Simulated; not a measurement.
The cost of calculations on BGeNH8O

BGeNH8O (SMILES O[BH2-][NH2+][GeH3]) has 12 atoms, and is taken here as neutral and with spin multiplicity 1. A run at the CCSD(T)/def2-SVP level (114 basis functions) took 17 s, on 2 threads of an Arm Neoverse V1. Every run below took under a minute.

Neighbour distances include: Ge–N 1.94 Å, B–O 1.46 Å, B–N 1.65 Å, Ge–H 1.53 to 1.55 Å. Single points, computed with an electronic-structure code. Hardware for each run: 2 threads of an Arm Neoverse V1.

Method   Basis                       Energy (hartree)  Correlation energy (hartree)  HOMO–LUMO gap (eV)  Dipole (D)  Wall time  Notes
PBE0     def2-TZVPD (240 functions)  −2236.30225       –                             6.31                3.27        11 s       also forces
MP2      def2-TZVPP (253 functions)  −2234.98855       −0.85964                      –                   –           6.9 s      12 frozen orbitals
CCSD(T)  def2-SVP (114 functions)    −2234.44771       −0.77071                      –                   –           17 s       12 frozen orbitals

No ratio to PBE0/def2-TZVPD is drawn for MP2/def2-TZVPP or CCSD(T)/def2-SVP, since the runs differ in settings.

Another geometry was used too. Neighbour distances include: Ge–N 1.86 Å, B–O 1.45 Å, B–N 1.67 Å, Ge–H 1.49 to 1.50 Å. Single point, run with an electronic-structure code. Settings: def2-SVP (114 functions); no search from other starts. r²SCAN-D4 took 2.3 s on 2 threads of an Arm Neoverse V1. Result: energy −2236.19860 hartree.

The CCSD(T)/def2-SVP run was launched with:
    dft run input.yaml --threads 2 --pin off --max-ram 4350MiB --events-out events.jsonl --progress --plain --runs-dir runs

Each time is the wall time of a single run on a host shared with other jobs, which makes it rough. The times of the program are those of a development build of December 2026. Unless noted, its times include a search for a lower state from other starts. Results belong to these settings; their convergence is not shown here.
